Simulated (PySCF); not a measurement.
# Timings for C3H9NP2Si: revPBE and PBE0

C3H9NP2Si (SMILES N#CCP([SiH3])CP) has 16 atoms, and is taken here as neutral and with spin multiplicity 1. An NMR calculation at the PBE0/STO-3G level (56 basis functions) finished in 7.5 s in PySCF, on 1 thread of an Arm Neoverse V1.

Neighbour distances include: Si–P 2.25 Å, C–P 1.86 to 1.88 Å, C–N 1.15 Å, C–C 1.43 Å. NMR calculations, run with PySCF 2.14.0 (with in-house routines). Settings: density fitting. Hardware for each run: 1 thread of an Arm Neoverse V1.

| Method | Basis | Mean C shielding (ppm) | Mean H shielding (ppm) | HOMO–LUMO gap (eV) | Wall time | Notes |
| --- | --- | --- | --- | --- | --- | --- |
| revPBE | pcSseg-1 (185 functions) | 136.7 | 28.62 | 4.96 | 38 s |  |
| PBE0 | STO-3G (56 functions) | 193.9 | 31.60 | 8.19 | 7.5 s | continuum solvent, methanol |

No ratio is drawn from the two times, since the runs differ in settings.

Each time is the wall time of a single run on a shared host, where other jobs can slow it. The results hold for the settings shown, and need not be converged.
